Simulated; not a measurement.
# What PBE and PBE0 cost for CH5BOSSi

CH5BOSSi (SMILES OC1BS[SiH2]1) has 10 atoms, and is taken here as neutral and with spin multiplicity 1. A geometry optimisation at the PBE0-D4/def2-TZVP level (197 basis functions) needed 26 s, on 4 threads of an Arm Neoverse V2.

Neighbour distances at the start include: Si–S 2.19 Å, B–S 1.82 Å, Si–C 1.93 Å, C–O 1.41 Å. Geometry optimisation, run with an electronic-structure code. Settings: def2-TZVP (197 functions). PBE0-D4 took 26 s on 4 threads of an Arm Neoverse V2. Result: energy −828.55584 hartree, dipole 2.41 D.

Neighbour distances at the start include: Si–S 2.04 Å, B–S 1.91 Å, Si–C 1.84 Å, C–O 1.46 Å. Geometry optimisation, run with an electronic-structure code. Settings: def2-SVP (103 functions). PBE-D4 took 14 s on 4 threads of an Arm Neoverse V2. Result: energy −828.08084 hartree, dipole 2.59 D.

The PBE0-D4/def2-TZVP run was launched with `dft run in.yaml --threads 4 --pin off --events-out ev --progress --plain --max-ram 10444MiB`.

Times are wall-clock times, each measured once on a host shared with other jobs, which makes it rough. The program was a development build of December 2026, and later builds may differ in speed. Unless noted, its times include a search for a lower state from other starts. The results hold for the settings shown, and need not be converged.
